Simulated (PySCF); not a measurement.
# C6H14N: results and run times by method

C6H14N (SMILES CC1CCC[NH2+]C1) has 21 atoms, and is taken here with a charge of +1 and with spin multiplicity 1. An NMR calculation at the PBE0/pcSseg-1 level (189 basis functions) took 71 s in PySCF, on 1 thread of an AMD EPYC.

Neighbour distances: C–N 1.50 Å, C–C 1.51 to 1.53 Å, N–H 1.03 Å, C–H 1.10 to 1.11 Å. TDDFT calculation with polarisability, computed with PySCF 2.14.0 (with in-house routines). Settings: def2-SVPD (252 functions); density fitting; continuum solvent, chloroform. CAM-B3LYP (6 singlets) took 2.1 min on 1 thread of an AMD EPYC. Result: lowest singlet excitation 8.93 eV, HOMO–LUMO gap 11.64 eV.

The geometry is the same as above. NMR calculation, run with PySCF 2.14.0 (with in-house routines). Settings: pcSseg-1 (189 functions); density fitting; continuum solvent, dichloromethane. PBE0 took 71 s on 1 thread of an AMD EPYC. Result: mean C shielding 149.2 ppm, mean H shielding 28.86 ppm, HOMO–LUMO gap 10.00 eV.

Each time is the wall time of a single run on a host shared with other jobs, which makes it rough. Results belong to these settings; their convergence is not shown here.
